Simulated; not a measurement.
# CH3NSn at 2 levels of theory: results, times and hardware

CH3NSn (SMILES [CH]1=[N][SnH2]1) has 6 atoms, and is taken here as neutral and with spin multiplicity 1. A geometry optimisation at the B3LYP-D4/def2-SVP level (69 basis functions) finished in 73 s, on 1 thread of an Arm Neoverse V1. Every run below took under five minutes.

Neighbour distances at the start include: Sn–N 1.95 Å, Sn–C 2.03 Å, C–N 1.44 Å, Sn–H 1.75 to 1.76 Å. Geometry optimisations, computed with an electronic-structure code. Settings: def2-SVP (69 functions); core potential.
- PBE-D4: 13 s on 2 threads of an Arm Neoverse V1; energy −308.69152 hartree, dipole 2.91 D
- B3LYP-D4: 73 s on 1 thread of an Arm Neoverse V1; energy −308.90693 hartree, dipole 5.16 D

No cost ratio is given, since the runs differ in hardware and settings.

The B3LYP-D4 run was launched with `dft run input.yaml --threads 1 --pin off --max-ram 2048MiB --backend cpu --events-out ev --progress --plain --runs-dir out`.

Times are wall-clock times, each measured once on a shared host, where other jobs can slow it. The times of the program are those of a development build of December 2026. Unless noted, its times include a search for a lower state from other starts. The results hold for the settings shown, and need not be converged.
